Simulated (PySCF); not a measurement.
TaH2SF5 at 9 levels of theory: results, times and hardware

TaH2SF5 has 9 atoms, and is taken here as neutral and with spin multiplicity 1. A run at the CCSD(T)/def2-SVP level (130 basis functions) needed 2.9 min in PySCF, on 2 threads of an AMD EPYC 9R45 (Zen 5).

Neighbour distances: Ta–S 2.80 Å, Ta–F 1.85 to 1.88 Å, S–H 1.34 Å. Single points, run with PySCF 2.14.0. Settings: density fitting; core potential. Hardware for each run: 2 threads of an AMD EPYC 9R45 (Zen 5).

Method     Basis                       Energy (hartree)  Correlation energy (hartree)  HOMO–LUMO gap (eV)  Dipole (D)  Wall time  Notes
PBE-D4     def2-TZVPP (281 functions)  −955.65705        –                             5.54                3.32        17 s
SVWN5      def2-TZVPP (281 functions)  −951.64162        –                             5.42                3.42        12 s
r²SCAN-D4  def2-TZVPP (281 functions)  −956.07067        –                             6.00                3.39        24 s
B3LYP-D4   def2-TZVPP (281 functions)  −956.30393        –                             7.21                3.42        10 s
PBE0-D4    def2-TZVPP (281 functions)  −955.62758        –                             7.76                3.46        10 s
ωB97M-V    def2-TZVPP (281 functions)  −956.02730        –                             12.22               3.40        59 s
PBE-QIDH   def2-TZVPP (281 functions)  −955.39189        –                             –                   –           12 s       10 frozen orbitals
MP2        def2-TZVPP (281 functions)  −954.74370        −1.85343                      –                   –           5.1 s      10 frozen orbitals
CCSD(T)    def2-SVP (130 functions)    −953.50139        −1.41749                      –                   –           2.9 min    10 frozen orbitals

With matching settings and hardware, ωB97M-V/def2-TZVPP took about 3.4 times as long as PBE-D4/def2-TZVPP, PBE-QIDH/def2-TZVPP about 0.68 times and MP2/def2-TZVPP about 0.30 times. A ratio under one can come from fewer iterations or a quieter host. No ratio to PBE-D4/def2-TZVPP is drawn for CCSD(T)/def2-SVP, since the runs differ in settings.

The CCSD(T)/def2-SVP run was launched with:
    python input.py

Times are wall-clock times, each measured once on a host shared with other jobs, which makes it rough. The results hold for the settings shown, and need not be converged.
